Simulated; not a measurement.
# How long does CCSD(T) take for CH5ClO2Si2?

CH5ClO2Si2 (SMILES O=C[SiH](Cl)O[SiH3]) has 11 atoms, and is taken here as neutral and with spin multiplicity 1. A run at the CCSD(T)/def2-TZVPP level (289 basis functions) took 4.0 min, on 4 threads of a virtual AMD Turin. Every run below took under five minutes.

Neighbour distances include: Si–Cl 2.05 Å, Si–O 1.61 to 1.65 Å, Si–C 1.92 Å, C–O 1.21 Å. Single points, computed with an electronic-structure code. Each one ran with 4 threads of a virtual AMD Turin.

| Method | Basis | Energy (hartree) | Correlation energy (hartree) | HOMO–LUMO gap (eV) | Dipole (D) | Wall time | Notes |
| --- | --- | --- | --- | --- | --- | --- | --- |
| BLYP-D4 | def2-TZVPP (289 functions) | −1230.95503 | – | 2.83 | – | 3.2 s |  |
| revPBE-D4 | def2-TZVPP (289 functions) | −1230.73512 | – | 2.80 | – | 3.2 s |  |
| B97M-V | def2-TZVPP (289 functions) | −1230.66837 | – | 3.44 | – | 8.5 s |  |
| r²SCAN-D4 | def2-TZVPP (289 functions) | −1230.80328 | – | 3.22 | 1.23 | 5.5 s | also forces |
| HSE06-D4 | def2-TZVPP (289 functions) | −1230.35018 | – | 4.57 | – | 6.0 s |  |
| PBE0-D4 | def2-TZVPP (289 functions) | −1230.38053 | – | 5.36 | – | 5.5 s |  |
| ωB97X-V | def2-TZVPP (289 functions) | −1230.75983 | – | 10.14 | – | 14 s |  |
| B2PLYP | def2-TZVPP (289 functions) | −1230.48292 | – | – | – | 8.0 s | 18 frozen orbitals |
| MP2 | def2-QZVPP (531 functions) | −1229.29274 | −1.12867 | – | – | 32 s | 18 frozen orbitals |
| RPA@PBE | def2-TZVPP (289 functions) | −1229.75357 | −1.71430 | – | – | 7.0 s | 18 frozen orbitals |
| CCSD(T) | def2-TZVPP (289 functions) | −1229.26096 | −1.13747 | – | – | 4.0 min | 18 frozen orbitals |

On like hardware and at like settings, B2PLYP/def2-TZVPP took about 2.5 times as long as BLYP-D4/def2-TZVPP, RPA@PBE/def2-TZVPP about 2.2 times and CCSD(T)/def2-TZVPP about 75 times. No ratio to BLYP-D4/def2-TZVPP is drawn for r²SCAN-D4/def2-TZVPP or MP2/def2-QZVPP, since the runs differ in settings.

Each time is the wall time of a single run on a shared host, where other jobs can slow it. The program was a development build of December 2026, and later builds may differ in speed. Unless noted, its times include a search for a lower state from other starts. Results belong to these settings; their convergence is not shown here.
